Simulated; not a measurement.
The cost of calculations on GeSi18N23H

The system is a supercell of composition GeSi18N23H. A run at the HSE06 level (43 atoms, 1×1×1 shifted k mesh) took 29 s, on one NVIDIA H100 GPU and 2 threads of an AMD EPYC 7R13 (Zen 3).

Cell: 43 atoms, edges of 7.625, 7.625 and 8.731 Å, angles of 90°, 90° and 120°, 10.22 Å³ per atom. Single point with forces, populations and analysis of states, run with an electronic-structure code. Settings: plane waves to 420 eV with PAW; a 1×1×1 shifted k mesh; no spin polarisation; symmetry off. HSE06 took 29 s on one NVIDIA H100 GPU and 2 threads of an AMD EPYC 7R13 (Zen 3). Result: gap 4.12 eV, largest force 0.375 eV/Å.

Starting cell: 43 atoms, edges of 7.625, 7.625 and 8.731 Å, angles of 90°, 90° and 120°, 10.22 Å³ per atom. Its atoms' positions may differ from those above. Relaxation of the atoms, computed with an electronic-structure code. Further output: populations and fields on a grid. Settings: plane waves to 420 eV with PAW; a 1×1×1 shifted k mesh; no spin polarisation; symmetry off. PBEsol took 62 s on one NVIDIA H100 GPU and 2 threads of an AMD EPYC 7R13 (Zen 3). Result: gap 2.97 eV.

The HSE06 run was launched with:
    dft run in.yaml --threads 2 --pin off --max-ram 20900MiB --runs-dir r --events-out ev --progress --plain --backend cuda --devices 0, --max-vram 18GiB

Each time is the wall time of a single run on a host shared with other jobs, which makes it rough. Other jobs may have used the GPU too. The times of the program are those of a development build of December 2026. Gaps lie between the cell's highest filled and lowest empty level on the k mesh. The 1×1×1 mesh is coarse, and a denser one would cost more. The results hold for the settings shown, and need not be converged.
